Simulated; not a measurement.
# GeNO at 11 levels of theory: results, times and hardware

GeNO has 3 atoms, and is taken here as neutral and with spin multiplicity 4, which need not be its ground state. A run at the CCSDT(Q)/cc-pVTZ level (103 basis functions) needed 90 s, on one NVIDIA H100 GPU and 2 threads of an AMD EPYC 7R13 (Zen 3). Every run below took under five minutes.

Neighbour distances: Ge–N 1.96 Å, N–O 1.19 Å. Single points, run with an electronic-structure code.

| Method | Basis | Energy (hartree) | Correlation energy (hartree) | Dipole (D) | Wall time | Hardware | Notes |
| --- | --- | --- | --- | --- | --- | --- | --- |
| PBE | cc-pVTZ (103 functions) | −2206.50835 | – | – | 8.5 s | 1 × NVIDIA H100 + 2 threads, AMD EPYC 7R13 (Zen 3) | unrestricted |
| r²SCAN | cc-pVTZ (103 functions) | −2206.87567 | – | 0.84 | 6.5 s | 1 × NVIDIA H100 + 2 threads, AMD EPYC 7R13 (Zen 3) | unrestricted; also forces |
| HF | cc-pVTZ (103 functions) | −2204.66581 | – | – | 7.5 s | 1 thread, AMD EPYC 7R13 (Zen 3) | unrestricted |
| B3LYP | cc-pVTZ (103 functions) | −2206.99196 | – | – | 7.0 s | 1 × NVIDIA H100 + 2 threads, AMD EPYC 7R13 (Zen 3) | unrestricted |
| PBE0 | cc-pVDZ (55 functions) | −2206.43835 | – | 1.01 | 7.0 s | 1 thread, Intel Xeon at 2.5 GHz | unrestricted; also forces |
| r²SCAN0 | cc-pVTZ (103 functions) | −2206.82691 | – | – | 10 s | 1 × NVIDIA H100 + 2 threads, AMD EPYC 7R13 (Zen 3) | unrestricted |
| B2PLYP | cc-pVTZ (103 functions) | −2206.44631 | – | – | 11 s | 1 × NVIDIA H100 + 2 threads, AMD EPYC 7R13 (Zen 3) | 16 frozen orbitals; unrestricted |
| MP2 | cc-pVDZ (55 functions) | −2204.93841 | −0.39821 | – | 26 s | 1 thread, Intel Xeon at 2.5 GHz | 16 frozen orbitals; restricted open-shell |
| RPA@PBE | cc-pVTZ (103 functions) | −2205.38678 | −0.77700 | – | 15 s | 1 × NVIDIA H100 + 2 threads, AMD EPYC 7R13 (Zen 3) | 16 frozen orbitals; unrestricted |
| CCSD(T) | cc-pVTZ (103 functions) | −2205.17392 | −0.50808 | – | 32 s | 1 × NVIDIA H100 + 2 threads, AMD EPYC 7R13 (Zen 3) | 16 frozen orbitals; unrestricted; also forces |
| CCSDT(Q) | cc-pVTZ (103 functions) | −2205.17762 | −0.51178 | – | 90 s | 1 × NVIDIA H100 + 2 threads, AMD EPYC 7R13 (Zen 3) | 16 frozen orbitals; unrestricted |

No ratio to PBE/cc-pVTZ is drawn for the higher levels, because of different hardware or settings or searches for a lower state. CCSDT(Q)/cc-pVTZ lies 3.70 millihartree below CCSD(T)/cc-pVTZ. The T1 diagnostic reaches 0.054, so coupled cluster is less dependable here than usual. A busy host probably lengthened several of these runs.

The CCSDT(Q)/cc-pVTZ run was launched with `dft run in.yaml --threads 2 --pin off --events-out ev --progress --plain --max-ram 24576MiB --backend cuda --devices 0, --max-vram 18GiB`.

Each time is the wall time of a single run on a shared host, where other jobs can slow it. Other jobs may have used the GPU too. The times of the program are those of a development build of December 2026. Unless noted, its times include a search for a lower state from other starts. Results belong to these settings; their convergence is not shown here.
